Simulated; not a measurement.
# The cost of calculations on Ru27H2O

The system is a slab of composition Ru27H2O. A run at the r²SCAN+rVV10 level (30 atoms, 3×3×1 k mesh) took 59 s, on 8 threads of an AMD EPYC 9R45 (Zen 5).

Cell: 30 atoms, edges of 8.100, 8.100 and 20.777 Å, angles of 90°, 90° and 60°. Single points with forces, run with an electronic-structure code. Settings: a 3×3×1 k mesh; no spin polarisation. Each run used 8 threads of an AMD EPYC 9R45 (Zen 5).
- LDA (plane waves to 420 eV with PAW): 14 s; no gap, largest force 1.313 eV/Å
- RPBE (plane waves to 420 eV with PAW): 11 s; no gap, largest force 0.806 eV/Å
- r²SCAN+rVV10 (plane waves to 500 eV with PAW): 59 s; no gap, largest force 0.989 eV/Å

No ratio to LDA is drawn for r²SCAN+rVV10, since the runs differ in settings. The forces show that the atoms are well away from equilibrium.

The r²SCAN+rVV10 run was launched with `dft run input.yaml --threads 8 --pin off --max-ram 15360MiB --backend cpu --events-out ev --progress --plain --runs-dir out`.

Each time is the wall time of a single run on a shared host, where other jobs can slow it. The times of the program are those of a development build of December 2026. Results belong to these settings; their convergence is not shown here.
